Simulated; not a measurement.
# How long does HSE06 take for Li8Nb8AgO24?

The system is a supercell of composition Li8Nb8AgO24 with a charge of −1 per cell. A run at the HSE06 level (41 atoms, 1×1×1 shifted k mesh) took 20 s, on 8 threads of an Intel Xeon Platinum 8581C (Emerald Rapids), building on an earlier run. Every run below took under a minute.

Cell: 41 atoms, edges of 5.550, 11.101 and 11.101 Å, angles of 55.7°, 10.63 Å³ per atom. Single points with forces, run with an electronic-structure code. Settings: a 1×1×1 shifted k mesh; no spin polarisation. Hardware for each run: 8 threads of an Intel Xeon Platinum 8581C (Emerald Rapids).

| Method | Basis | Gap (eV) | Largest force (eV/Å) | Wall time | Notes |
| --- | --- | --- | --- | --- | --- |
| PBE | PAW (an earlier set), 550 eV | 0.31 | 0.017 | 3.4 s |  |
| r²SCAN | PAW (an earlier set), 500 eV | 0.36 | 0.185 | 3.7 s |  |
| HSE06 | PAW (an earlier set), 420 eV | 0.80 | 0.455 | 20 s | started from an earlier run; also populations and analysis of states |

No ratio to PBE is drawn for r²SCAN or HSE06, since the runs differ in settings. At one k point in this cell, the results of HSE06 may be off.

The HSE06 run was launched with `dft run input.yaml --threads 8 --pin off --max-ram 18841MiB --backend cpu --events-out ev --progress --plain --runs-dir out`.

Each time is the wall time of a single run on a host shared with other jobs, which makes it rough. The times of the program are those of a development build of December 2026. Gaps lie between the cell's highest filled and lowest empty level on the k mesh. The 1×1×1 mesh is coarse, and a denser one would cost more. Results belong to these settings; their convergence is not shown here.
